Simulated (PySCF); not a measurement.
# C2H2N3: results and run times by method

C2H2N3 (SMILES C1=N[N]N=C1) has 7 atoms, and is taken here as neutral and with spin multiplicity 2. A run at the HSE06/def2-TZVP level (167 basis functions) took 32 s in PySCF, on 1 thread of an Arm Neoverse N1. Every run below took under a minute.

Neighbour distances: N–N 1.29 Å, C–N 1.34 Å, C–C 1.43 Å, C–H 1.09 Å. Single points, run with PySCF 2.14.0 (with in-house routines). Settings: def2-TZVP (167 functions); unrestricted; density fitting. Each one ran with 1 thread of an Arm Neoverse N1.

| Method | Energy (hartree) | Dipole (D) | Wall time |
| --- | --- | --- | --- |
| TPSS-D3(BJ) | −241.68801 | 2.87 | 38 s |
| r²SCAN-D3(BJ) | −241.50933 | 2.93 | 47 s |
| HF | −240.21773 | 4.68 | 6.4 s |
| HSE06 | −241.38065 | 3.07 | 32 s |
| M06-2X | −241.52954 | 3.11 | 50 s |
| TPSSh-D3(BJ) | −241.65359 | 2.98 | 41 s |

On like hardware and at like settings, TPSSh-D3(BJ) took about 1.1 times as long as TPSS-D3(BJ). No ratio to TPSS-D3(BJ) is drawn for HSE06, since the runs differ in settings. ⟨S²⟩ of the unrestricted determinant reaches 0.99, against 0.75 for a pure spin state.

Each time is the wall time of a single run on a shared host, where other jobs can slow it. The results hold for the settings shown, and need not be converged.
